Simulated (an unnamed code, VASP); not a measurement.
# The cost of calculations on SrO

The system is a periodic cell of composition SrO. A run at the PBE0 level (64 atoms, 1×1×1 shifted k mesh) needed 54 s in the unnamed code, on one NVIDIA H100 GPU and 2 threads of an AMD EPYC 7R13 (Zen 3).

Cell: 64 atoms, space group Fm-3m, edges of 10.245 Å, angles of 90°, 16.80 Å³ per atom. Single points with forces, populations and analysis of states, computed with the unnamed code. Settings: plane waves to 420 eV with PAW; a 1×1×1 shifted k mesh; no spin polarisation; symmetry off. Each one ran with one NVIDIA H100 GPU and 2 threads of an AMD EPYC 7R13 (Zen 3).

| Method | Gap (eV) | Wall time |
| --- | --- | --- |
| LDA | 3.86 | 17 s |
| PBE | 4.00 | 16 s |
| PBE0 | 6.27 | 54 s |

No ratio to PBE is drawn for PBE0, because of a GPU on a shared host. From PBE to PBE0 the gap goes from 4.00 to 6.27 eV.

The cell is the same as above. Single points, run with VASP 6.6.1. Settings: a 1×1×1 shifted k mesh; no spin polarisation; symmetry off. Hardware for each run: 4 MPI ranks on an Intel Xeon 6975P-C (Granite Rapids).

| Method | Basis | Gap (eV) | Pressure (GPa) | Notes |
| --- | --- | --- | --- | --- |
| r²SCAN | PAW (O, Sr_sv), 770 eV | 4.45 | 2.6 |  |
| HSE06 | PAW (O, Sr_sv), 520 eV | 5.49 | 2.2 | PRECFOCK = Fast |

The PBE0 run was launched with `dft run in.yaml --threads 2 --pin off --max-ram 30400MiB --runs-dir r --events-out ev --progress --plain --backend cuda --devices 0, --max-vram 18GiB`.

Each time is the wall time of a single run on a host shared with other jobs, which makes it rough. Other jobs may have used the GPU too. The times of the unnamed code are those of a development build of December 2026. Gaps are read on the k mesh, which can miss the band edges. The results hold for the settings shown, and need not be converged.
